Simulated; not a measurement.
# The cost of calculations on NaZnH

NaZnH (SMILES [Na][ZnH]) has 3 atoms, and is taken here as neutral and with spin multiplicity 3, which need not be its ground state. A run at the PBE0/def2-TZVPD level (95 basis functions) needed 13 s, on 1 thread of an Intel Xeon 6975P-C (Granite Rapids). Every run below took under a minute.

Neighbour distances: Na–Zn 2.65 Å, Zn–H 1.62 Å. Single point, run with an electronic-structure code. Settings: def2-TZVPD (95 functions); unrestricted. PBE0 took 13 s on 1 thread of an Intel Xeon 6975P-C (Granite Rapids). Result: energy −1941.83452 hartree.

Another geometry was used too. Neighbour distances: Na–Zn 2.58 Å, Zn–H 1.74 Å. Single point, run with an electronic-structure code. Settings: def2-SVP (51 functions); unrestricted; no search from other starts. r²SCAN-D4 took 7.5 s on 1 thread of an Intel Xeon 6975P-C (Granite Rapids). Result: energy −1941.81022 hartree.

The PBE0/def2-TZVPD run was launched with `dft run input.yaml --threads 1 --pin off --max-ram 2610MiB --events-out events.jsonl --progress --plain --runs-dir runs`.

Each time is the wall time of a single run on a host shared with other jobs, which makes it rough. The program was a development build of December 2026, and later builds may differ in speed. Unless noted, its times include a search for a lower state from other starts. The results hold for the settings shown, and need not be converged.
